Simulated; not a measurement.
# BH3S2 at 11 levels of theory: results, times and hardware

BH3S2 has 6 atoms, and is taken here as neutral and with spin multiplicity 1. A run at the CCSD(T)/def2-TZVPP level (157 basis functions) took 23 s, on 2 threads of an Arm Neoverse N1. Every run below took under a minute.

Neighbour distances: B–S 1.60 Å, S–H 1.34 Å, B–H 1.17 Å. No bond of normal length joins BHS and H2S, which come within 3.26 Å. Single points, run with an electronic-structure code. Each run used 2 threads of an Arm Neoverse N1.

| Method | Basis | Energy (hartree) | Correlation energy (hartree) | HOMO–LUMO gap (eV) | Wall time | Notes |
| --- | --- | --- | --- | --- | --- | --- |
| BLYP-D4 | def2-TZVPP (157 functions) | −823.06942 | – | – | 2.1 s |  |
| PBE-D4 | def2-TZVPP (157 functions) | −822.68950 | – | – | 2.0 s |  |
| B97M-V | def2-TZVPP (157 functions) | −822.88611 | – | – | 11 s |  |
| r²SCAN-D4 | def2-TZVPP (157 functions) | −823.00196 | – | – | 4.8 s |  |
| B3LYP-D4 | def2-TZVPP (157 functions) | −823.12775 | – | – | 3.1 s |  |
| PBE0-D4 | def2-TZVPP (157 functions) | −822.75906 | – | 6.43 | 3.0 s |  |
| ωB97M-V | def2-TZVPP (157 functions) | −823.01331 | – | – | 9.5 s |  |
| PBE-QIDH | def2-TZVPP (157 functions) | −822.58066 | – | – | 4.8 s | 11 frozen orbitals |
| MP2 | def2-QZVPP (287 functions) | −822.05484 | −0.49430 | – | 13 s | 11 frozen orbitals |
| RPA@PBE | def2-TZVPP (157 functions) | −822.30471 | −0.80193 | – | 4.0 s | 11 frozen orbitals |
| CCSD(T) | def2-TZVPP (157 functions) | −822.06290 | −0.52565 | – | 23 s | 11 frozen orbitals |

At the same numerical settings on the same kind of machine, PBE-QIDH/def2-TZVPP took about 2.3 times as long as PBE-D4/def2-TZVPP, RPA@PBE/def2-TZVPP about 2.0 times and CCSD(T)/def2-TZVPP about 11 times. No ratio to PBE-D4/def2-TZVPP is drawn for MP2/def2-QZVPP, since the runs differ in settings.

The CCSD(T)/def2-TZVPP run was launched with `dft run in.yaml --threads 2 --pin off --events-out ev --progress --plain --max-ram 4352MiB`.

Each time is the wall time of a single run on a host shared with other jobs, which makes it rough. The times of the program are those of a development build of December 2026. Unless noted, its times include a search for a lower state from other starts. Results belong to these settings; their convergence is not shown here.
